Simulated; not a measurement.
WGe at 11 levels of theory: results, times and hardware

WGe has 2 atoms, and is taken here as neutral and with spin multiplicity 5, which need not be its ground state. A run at the CCSDT(Q)/def2-SVP level (64 basis functions) finished in 2.2 min, on 1 thread of an Arm Neoverse V1. Every run below took under five minutes.

Neighbour distances: W–Ge 2.33 Å. Single points, run with an electronic-structure code. Settings: core potential.

Method    Basis                       Energy (hartree)  Correlation energy (hartree)  Dipole (D)  Wall time  Hardware                                            Notes
PBE       def2-SVP (64 functions)     −2143.41320       –                             –           19 s       1 thread, Arm Neoverse V1                           unrestricted
r²SCAN    def2-SVP (64 functions)     −2143.71654       –                             2.39        47 s       1 thread, Arm Neoverse V1                           unrestricted; also forces
HF        def2-SVP (64 functions)     −2141.41360       –                             –           11 s       1 thread, Arm Neoverse V1                           unrestricted
B3LYP     def2-SVP (64 functions)     −2143.74809       –                             –           6.5 s      1 thread, Arm Neoverse V1                           unrestricted
HSE06     def2-SVP (64 functions)     −2143.41168       –                             –           12 s       1 thread, Arm Neoverse V1                           unrestricted
r²SCAN0   def2-SVP (64 functions)     −2143.63928       –                             –           15 s       1 thread, Arm Neoverse V1                           unrestricted
B2PLYP    def2-SVP (64 functions)     −2143.05148       –                             –           25 s       1 thread, Arm Neoverse V1                           18 frozen orbitals; unrestricted
MP2       def2-SVP (64 functions)     −2141.55594       −0.14698                      –           0.69 s     1 thread, Arm Neoverse V1                           18 frozen orbitals; unrestricted; no search from other starts; density fitting
RPA@PBE   def2-SVP (64 functions)     −2141.68902       −0.33936                      –           23 s       1 thread, Arm Neoverse V1                           18 frozen orbitals; unrestricted
CCSD(T)   def2-SVP (64 functions)     −2141.59804       −0.23500                      –           60 s       1 thread, Arm Neoverse V1                           18 frozen orbitals; restricted open-shell; also forces
CCSD(T)   def2-TZVPP (104 functions)  −2141.91626       −0.27919                      –           30 s       1 × NVIDIA H100 + 2 threads, AMD EPYC 7R13 (Zen 3)  18 frozen orbitals; restricted open-shell
CCSDT(Q)  def2-SVP (64 functions)     −2141.60163       −0.23859                      –           2.2 min    1 thread, Arm Neoverse V1                           18 frozen orbitals; restricted open-shell

No ratio to PBE/def2-SVP is drawn for the higher levels, because of different hardware or settings or searches for a lower state. ⟨S²⟩ of the unrestricted determinant reaches 7.42, against 6.00 for a pure spin state. CCSDT(Q)/def2-SVP lies 3.59 millihartree below CCSD(T)/def2-SVP. The T1 diagnostic reaches 0.092, so coupled cluster is less dependable here than usual.

Another geometry was used too. Neighbour distances: W–Ge 2.41 Å. Single points, computed with an electronic-structure code. Settings: unrestricted; core potential.

Method   Basis                       Energy (hartree)  Correlation energy (hartree)  Wall time  Hardware                                             Notes
PBE      def2-SVP (64 functions)     −2143.41516       –                             19 s       1 thread, Intel Xeon Platinum 8259CL (Cascade Lake)
RPA@PBE  def2-TZVPP (104 functions)  −2142.03871       −0.41718                      8.0 s      1 × NVIDIA H100 + 2 threads, AMD EPYC 7R13 (Zen 3)   18 frozen orbitals

No cost ratio is given, since the runs differ in hardware and settings. ⟨S²⟩ of the unrestricted determinant reaches 6.20, against 6.00 for a pure spin state.

The CCSDT(Q)/def2-SVP run was launched with:
    dft run in.yaml --threads 1 --pin off --events-out ev --progress --plain --max-ram 2393MiB

Each time is the wall time of a single run on a shared host, where other jobs can slow it. Other jobs may have used the GPU too. The program was a development build of December 2026, and later builds may differ in speed. Unless noted, its times include a search for a lower state from other starts. The results hold for the settings shown, and need not be converged.
